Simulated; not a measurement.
# SnSiH4O at 6 levels of theory: results, times and hardware

SnSiH4O (SMILES O=[SiH][SnH3]) has 7 atoms, and is taken here as neutral and with spin multiplicity 1. A run at the CCSD(T)/def2-TZVPP level (179 basis functions) finished in 73 s, on 2 threads of an Arm Neoverse V2.

Neighbour distances: Sn–Si 2.58 Å, Si–O 1.52 Å, Sn–H 1.70 to 1.71 Å, Si–H 1.50 Å. Single points, run with an electronic-structure code. Settings: def2-TZVPP (179 functions); core potential. Hardware for each run: 2 threads of an Arm Neoverse V2.
- PBE-D4: 2.0 s; energy −581.21244 hartree
- r²SCAN-D4: 4.6 s; energy −581.45955 hartree
- B3LYP-D4: 2.8 s; energy −581.55045 hartree
- PBE0-D4: 3.0 s; energy −581.24416 hartree, HOMO–LUMO gap 5.13 eV
- ωB97M-V: 10 s; energy −581.34065 hartree
- CCSD(T) (10 frozen orbitals): 73 s; energy −580.22370 hartree, correlation energy −0.73361 hartree

At the same numerical settings on the same kind of machine, r²SCAN-D4 took about 2.3 times as long as PBE-D4, ωB97M-V about 5.0 times and CCSD(T) about 37 times.

The CCSD(T) run was launched with `dft run in.yaml --threads 2 --pin off --events-out ev --progress --plain --max-ram 4352MiB`.

Times are wall-clock times, each measured once on a host shared with other jobs, which makes it rough. The program was a development build of December 2026, and later builds may differ in speed. Unless noted, its times include a search for a lower state from other starts. Results belong to these settings; their convergence is not shown here.
